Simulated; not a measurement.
C4H4ClNS at 2 levels of theory: results, times and hardware

C4H4ClNS (SMILES Cc1sncc1Cl) has 11 atoms, and is taken here as neutral and with spin multiplicity 1. A run at the r²SCAN-D4/def2-SVP level (126 basis functions) needed 2.0 s, on 2 threads of an Intel Xeon at 2.7 GHz. Every run below took under ten seconds.

Neighbour distances include: C–Cl 1.72 Å, N–S 1.63 Å, C–S 1.72 Å, C–N 1.30 Å. Single points, run with an electronic-structure code. Each one ran with 2 threads of an Intel Xeon at 2.7 GHz.

Method     Basis                     Energy (hartree)  Wall time  Notes
r²SCAN-D4  def2-SVP (126 functions)  −1067.36473       2.0 s      no search from other starts
HF         STO-3G (47 functions)     −1053.41992       0.43 s

No ratio is drawn from the two times, since the runs differ in settings.

The r²SCAN-D4/def2-SVP run was launched with:
    dft run input.yaml --threads 2 --pin off --max-ram 4350MiB --events-out events.jsonl --progress --plain --runs-dir runs

Each time is the wall time of a single run on a shared host, where other jobs can slow it. The times of the program are those of a development build of December 2026. Unless noted, its times include a search for a lower state from other starts. The results hold for the settings shown, and need not be converged.
